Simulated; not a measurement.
# The cost of calculations on CH4SeSi2

CH4SeSi2 (SMILES [Se]=[Si]1C[SiH2]1) has 8 atoms, and is taken here as neutral and with spin multiplicity 1. A run at the r²SCAN-D4/def2-SVP level (102 basis functions) needed 3.3 s, on 1 thread of an Intel Xeon Platinum 8375C (Ice Lake). Every run below took under ten seconds.

Neighbour distances include: Si–Se 2.13 Å, Si–Si 2.31 Å, Si–C 1.93 to 1.94 Å, Si–H 1.47 Å. Single points, run with an electronic-structure code. Each one ran with 1 thread of an Intel Xeon Platinum 8375C (Ice Lake).
- r²SCAN-D4 (def2-SVP, 102 functions; no search from other starts): 3.3 s; energy −3020.44058 hartree
- HF (STO-3G, 45 functions): 0.71 s; energy −2984.42123 hartree

No cost ratio is given, since the runs differ in settings.

The r²SCAN-D4/def2-SVP run was launched with `dft run input.yaml --threads 1 --pin off --max-ram 2610MiB --events-out events.jsonl --progress --plain --runs-dir runs`.

Times are wall-clock times, each measured once on a shared host, where other jobs can slow it. The program was a development build of December 2026, and later builds may differ in speed. Unless noted, its times include a search for a lower state from other starts. The results hold for the settings shown, and need not be converged.
